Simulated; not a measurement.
What PBE and PBE0 cost for C14H11N

C14H11N has 26 atoms, and is taken here with a charge of +1 and with spin multiplicity 2. A run at the PBE0-D4/def2-SVP level (265 basis functions) needed 8.0 s, on 4 threads of an AMD EPYC 9R45 (Zen 5). Every run below took under ten seconds.

Neighbour distances: C–N 1.17 Å, C–C 1.40 to 1.51 Å, C–H 1.10 to 1.11 Å. Single points, run with an electronic-structure code. Settings: def2-SVP (265 functions); unrestricted; no search from other starts. Each run used 4 threads of an AMD EPYC 9R45 (Zen 5).

Method   Energy (hartree)  Wall time  Notes
PBE-D4   −593.42027        3.7 s      started from an earlier run
PBE0-D4  −593.45796        8.0 s

No ratio is drawn from the two times, since the runs differ in settings.

The PBE0-D4 run was launched with:
    dft run in.yaml --threads 4 --pin off --events-out ev --progress --plain --max-ram 6963MiB

Times are wall-clock times, each measured once on a shared host, where other jobs can slow it. The times of the program are those of a development build of December 2026. The results hold for the settings shown, and need not be converged.
